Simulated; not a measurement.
# TiN2H4Cl2 at 3 levels of theory: results, times and hardware

TiN2H4Cl2 has 9 atoms, and is taken here as neutral and with spin multiplicity 3, which need not be its ground state. A run at the PBE0-D4/def2-TZVP level (205 basis functions) finished in 25 s, on 4 threads of an Arm Neoverse V1. Every run below took under a minute.

Neighbour distances: Ti–Cl 2.22 Å, Ti–N 1.85 Å, N–H 1.02 Å. Single points, computed with an electronic-structure code. Settings: def2-TZVP (205 functions); unrestricted; no search from other starts. Hardware for each run: 4 threads of an Arm Neoverse V1.

| Method | Energy (hartree) | Wall time | Notes |
| --- | --- | --- | --- |
| PBE-D4 | −1881.23004 | 7.0 s | started from an earlier run |
| r²SCAN-D4 | −1881.80153 | 20 s | started from an earlier run |
| PBE0-D4 | −1881.31154 | 25 s |  |

No ratio to PBE-D4 is drawn for r²SCAN-D4 or PBE0-D4, because of different settings or a start from an earlier run.

The PBE0-D4 run was launched with `dft run in.yaml --threads 4 --pin off --events-out ev --progress --plain --max-ram 4787MiB`.

Times are wall-clock times, each measured once on a shared host, where other jobs can slow it. The program was a development build of December 2026, and later builds may differ in speed. The results hold for the settings shown, and need not be converged.
